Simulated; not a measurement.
The cost of calculations on CH9AlN2Si

CH9AlN2Si has 14 atoms, and is taken here as neutral and with spin multiplicity 1. A run at the CCSD(T)/def2-TZVPP level (303 basis functions) needed 18 min, on 4 threads of an Arm Neoverse V1.

Neighbour distances include: Al–Si 2.70 Å, Si–N 1.83 Å, Al–N 2.08 Å, Si–C 1.85 Å. Single points, computed with an electronic-structure code. Each one ran with 4 threads of an Arm Neoverse V1.

Method     Basis                       Energy (hartree)  Correlation energy (hartree)  HOMO–LUMO gap (eV)  Dipole (D)  Wall time  Notes
PBE-D4     def2-TZVPP (303 functions)  −684.57636        –                             3.65                4.13        4.0 s      also forces
r²SCAN-D4  def2-TZVPP (303 functions)  −684.91322        –                             4.30                4.27        8.0 s      also forces
PBE0-D4    def2-TZVPP (303 functions)  −684.64541        –                             5.76                –           5.0 s
ωB97M-V    def2-TZVPP (303 functions)  −684.94023        –                             9.54                4.37        17 s       also forces
ωB97X-V    def2-TZVPP (303 functions)  −684.92311        –                             9.99                –           11 s
B2PLYP     def2-TZVPP (303 functions)  −684.68357        –                             –                   –           8.5 s      13 frozen orbitals
MP2        def2-QZVPP (581 functions)  −683.86020        −0.87743                      –                   –           48 s       13 frozen orbitals
CCSD(T)    def2-TZVPP (303 functions)  −683.86651        −0.90743                      –                   –           18 min     13 frozen orbitals

At the same numerical settings on the same kind of machine, r²SCAN-D4/def2-TZVPP took about 2.0 times as long as PBE-D4/def2-TZVPP, and ωB97M-V/def2-TZVPP about 4.2 times. No ratio to PBE-D4/def2-TZVPP is drawn for the other higher levels, since the runs differ in settings.

The CCSD(T)/def2-TZVPP run was launched with:
    dft run in.yaml --threads 4 --pin off --events-out ev --progress --plain --max-ram 10444MiB

Each time is the wall time of a single run on a host shared with other jobs, which makes it rough. The times of the program are those of a development build of December 2026. Unless noted, its times include a search for a lower state from other starts. The results hold for the settings shown, and need not be converged.
